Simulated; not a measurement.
# How long does CCSD(T) take for CBClF?

CBClF has 4 atoms, and is taken here with a charge of +1 and with spin multiplicity 1. A run at the CCSD(T)/def2-TZVPP level (135 basis functions) finished in 4.4 s, on 2 threads of an AMD EPYC 9R45 (Zen 5). Every run below took under ten seconds.

Neighbour distances: B–Cl 1.61 Å, C–F 1.23 Å, B–C 1.52 Å. Single points, run with an electronic-structure code. Settings: def2-TZVPP (135 functions). Each one ran with 2 threads of an AMD EPYC 9R45 (Zen 5).

| Method | Energy (hartree) | Correlation energy (hartree) | HOMO–LUMO gap (eV) | Wall time | Notes |
| --- | --- | --- | --- | --- | --- |
| PBE-D4 | −622.26091 | – | – | 0.50 s |  |
| r²SCAN-D4 | −622.50925 | – | – | 0.90 s |  |
| B3LYP-D4 | −622.64083 | – | – | 0.50 s |  |
| PBE0-D4 | −622.29023 | – | 2.57 | 0.50 s |  |
| ωB97M-V | −622.55678 | – | – | 1.9 s |  |
| CCSD(T) | −621.83071 | −0.69354 | – | 4.4 s | 8 frozen orbitals |

At the same numerical settings on the same kind of machine, CCSD(T) took about 2.3 times as long as ωB97M-V.

The CCSD(T) run was launched with `dft run in.yaml --threads 2 --pin off --events-out ev --progress --plain --max-ram 4352MiB`.

Times are wall-clock times, each measured once on a host shared with other jobs, which makes it rough. The program was a development build of December 2026, and later builds may differ in speed. Unless noted, its times include a search for a lower state from other starts. The results hold for the settings shown, and need not be converged.
